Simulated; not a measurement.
# KVO3 at 2 levels of theory: results, times and hardware

The system is a crystal of composition KVO3. A run at the r²SCAN level (10 atoms, 6×6×6 k mesh) finished in 19 s, on 2 threads of an Arm Neoverse V2. Every run below took under a minute.

Cell: 10 atoms, space group R-3, edges of 6.570 Å, angles of 46.3°, 13.55 Å³ per atom. Single points with forces, stress and bands on a path, computed with an electronic-structure code. Settings: a 6×6×6 k mesh; no spin polarisation. Each run used 2 threads of an Arm Neoverse V2.

| Method | Basis | Gap (eV) | Pressure (GPa) | Largest force (eV/Å) | Wall time |
| --- | --- | --- | --- | --- | --- |
| PBE | PAW, 420 eV | 2.71 | 4.1 | 0.327 | 8.4 s |
| r²SCAN | PAW, 500 eV | 2.99 | 0.0 | 0.002 | 19 s |

No cost ratio is given, since the runs differ in settings.

The r²SCAN run was launched with `dft run input.yaml --threads 2 --pin off --max-ram 3686MiB --backend cpu --events-out ev --progress --plain --runs-dir out`.

Each time is the wall time of a single run on a host shared with other jobs, which makes it rough. The program was a development build of December 2026, and later builds may differ in speed. Gaps are read on the k mesh, which can miss the band edges. The results hold for the settings shown, and need not be converged.
